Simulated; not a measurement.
# The cost of calculations on Rb3Br3

Rb3Br3 has 6 atoms, and is taken here with a charge of +1 and with spin multiplicity 2. A run at the RPA@PBE/def2-TZVP level (243 basis functions) finished in 34 s, on 4 threads of an Arm Neoverse V2, building on an earlier run. Every run below took under five minutes.

Neighbour distances: Rb–Rb 5.41 Å, Rb–Br 3.17 to 3.41 Å. Single points, computed with an electronic-structure code. Settings: def2-TZVP (243 functions); unrestricted; no search from other starts; core potential; started from an earlier run. Each one ran with 4 threads of an Arm Neoverse V2.

| Method | Energy (hartree) | Correlation energy (hartree) | Wall time | Notes |
| --- | --- | --- | --- | --- |
| PBE-D4 | −7793.68955 | – | 31 s | also forces |
| r²SCAN-D4 | −7794.86058 | – | 75 s |  |
| B3LYP-D4 | −7794.98671 | – | 21 s |  |
| HSE06-D4 | −7793.96797 | – | 17 s |  |
| PBE0-D4 | −7793.95883 | – | 22 s |  |
| MP2 | −7789.82196 | −1.03357 | 21 s | 27 frozen orbitals |
| RPA@PBE | −7790.30117 | −1.57658 | 34 s | 27 frozen orbitals |

No ratio to PBE-D4 is drawn for the higher levels, since the runs differ in settings.

The RPA@PBE run was launched with `dft run in.yaml --threads 4 --pin off --events-out ev --progress --plain --max-ram 4787MiB`.

Times are wall-clock times, each measured once on a shared host, where other jobs can slow it. The times of the program are those of a development build of December 2026. Results belong to these settings; their convergence is not shown here.
